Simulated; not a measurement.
# What PBE and CCSD(T) cost for CuGeH4

CuGeH4 has 6 atoms, and is taken here with a charge of +1 and with spin multiplicity 1. A run at the CCSD(T)/def2-TZVPPD level (189 basis functions) took 23 s, on 4 threads of an Intel Xeon Platinum 8375C (Ice Lake). Every run below took under a minute.

Neighbour distances: Cu–Ge 3.02 Å, Ge–H 1.52 to 1.62 Å. Single points, run with an electronic-structure code. Settings: def2-TZVPPD (189 functions). Each one ran with 4 threads of an Intel Xeon Platinum 8375C (Ice Lake).
- PBE-D4: 1.1 s; energy −3719.05415 hartree
- r²SCAN-D4: 2.1 s; energy −3719.59309 hartree
- B3LYP-D4: 1.7 s; energy −3719.73398 hartree
- PBE0-D4: 1.7 s; energy −3719.12000 hartree, HOMO–LUMO gap 5.36 eV
- ωB97M-V: 4.3 s; energy −3719.40781 hartree
- CCSD(T) (18 frozen orbitals): 23 s; energy −3717.11184 hartree, correlation energy −0.72592 hartree

At the same numerical settings on the same kind of machine, r²SCAN-D4 took about 1.8 times as long as PBE-D4, ωB97M-V about 3.7 times and CCSD(T) about 20 times.

The CCSD(T) run was launched with `dft run in.yaml --threads 4 --pin off --events-out ev --progress --plain --max-ram 9574MiB`.

Each time is the wall time of a single run on a shared host, where other jobs can slow it. The times of the program are those of a development build of December 2026. Unless noted, its times include a search for a lower state from other starts. The results hold for the settings shown, and need not be converged.
